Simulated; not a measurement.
# NaAu7 at 3 levels of theory: results, times and hardware

The system is a crystal of composition NaAu7. A run at the r²SCAN level (8 atoms, 8×8×8 k mesh) took 84 s, on 4 threads of an Arm Neoverse N1. Every run below took under five minutes.

Cell: 8 atoms, space group Fm-3m, edges of 5.897 Å, angles of 60°, 18.13 Å³ per atom. Single points with forces and stress, computed with an electronic-structure code. Settings: no spin polarisation.
- LDA (plane waves to 420 eV with PAW; 8×8×8 mesh; also bands on a path, DOS, Bader charges, populations and fields on a grid): 54 s on 4 threads of an Arm Neoverse N1; no gap, pressure −10.9 GPa
- PBE (plane waves to 420 eV with PAW; 4×4×4 mesh): 3.4 s on 1 thread of an Intel Xeon Platinum 8488C (Sapphire Rapids); no gap, pressure 0.7 GPa
- r²SCAN (plane waves to 500 eV with PAW; 8×8×8 mesh; also bands on a path, DOS, Bader charges, populations and fields on a grid): 84 s on 4 threads of an Arm Neoverse N1; no gap, pressure −3.2 GPa

No ratio to PBE is drawn for r²SCAN, since the runs differ in hardware and settings.

The r²SCAN run was launched with `dft run input.yaml --threads 4 --pin off --max-ram 8192MiB --backend cpu --events-out ev --progress --plain --runs-dir out`.

Times are wall-clock times, each measured once on a host shared with other jobs, which makes it rough. The times of the program are those of a development build of December 2026. The results hold for the settings shown, and need not be converged.
